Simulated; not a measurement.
# C3H11FSi at 12 levels of theory: results, times and hardware

C3H11FSi has 16 atoms, and is taken here as neutral and with spin multiplicity 1. A run at the CCSD(T)/def2-TZVPP level (320 basis functions) finished in 4.8 min, on 8 threads of an Arm Neoverse V1. Every run below took under ten minutes.

Neighbour distances: Si–C 1.87 Å, Si–H 1.51 Å, F–H 0.93 Å, C–H 1.09 Å. No bond of normal length joins C3H10Si and HF, which come within 1.62 Å. The geometry need not be a minimum. Single points, computed with an electronic-structure code. Each one ran with 8 threads of an Arm Neoverse V1.

| Method | Basis | Energy (hartree) | Correlation energy (hartree) | HOMO–LUMO gap (eV) | Wall time | Notes |
| --- | --- | --- | --- | --- | --- | --- |
| LDA | def2-TZVPP (320 functions) | −507.43161 | – | – | 1.1 s |  |
| PBE-D4 | def2-TZVPP (320 functions) | −509.99468 | – | – | 1.6 s |  |
| B97M-V | def2-TZVPP (320 functions) | −510.30766 | – | – | 7.0 s |  |
| r²SCAN-D4 | def2-TZVPP (320 functions) | −510.27003 | – | – | 3.4 s |  |
| HF | STO-3G (40 functions) | −502.26429 | – | – | 0.10 s |  |
| B3LYP-D4 | def2-TZVPP (320 functions) | −510.46697 | – | – | 2.4 s |  |
| PBE0-D4 | def2-TZVPP (320 functions) | −510.05157 | – | 9.73 | 2.6 s |  |
| ωB97M-V | def2-TZVPP (320 functions) | −510.27863 | – | – | 6.5 s |  |
| PBE-QIDH | def2-TZVPP (320 functions) | −509.93472 | – | – | 4.7 s | 9 frozen orbitals |
| MP2 | def2-QZVPP (628 functions) | −509.54747 | −1.01491 | – | 24 s | 9 frozen orbitals |
| RPA@PBE | def2-TZVPP (320 functions) | −510.04969 | −1.59025 | – | 4.9 s | 9 frozen orbitals |
| CCSD(T) | def2-TZVPP (320 functions) | −509.55178 | −1.03871 | – | 4.8 min | 9 frozen orbitals |

With matching settings and hardware, PBE-QIDH/def2-TZVPP took about 2.9 times as long as PBE-D4/def2-TZVPP, RPA@PBE/def2-TZVPP about 3.0 times and CCSD(T)/def2-TZVPP about 180 times. No ratio to PBE-D4/def2-TZVPP is drawn for MP2/def2-QZVPP, since the runs differ in settings.

The CCSD(T)/def2-TZVPP run was launched with `dft run in.yaml --threads 8 --pin off --events-out ev --progress --plain --max-ram 19148MiB`.

Each time is the wall time of a single run on a host shared with other jobs, which makes it rough. The times of the program are those of a development build of December 2026. Unless noted, its times include a search for a lower state from other starts. The results hold for the settings shown, and need not be converged.
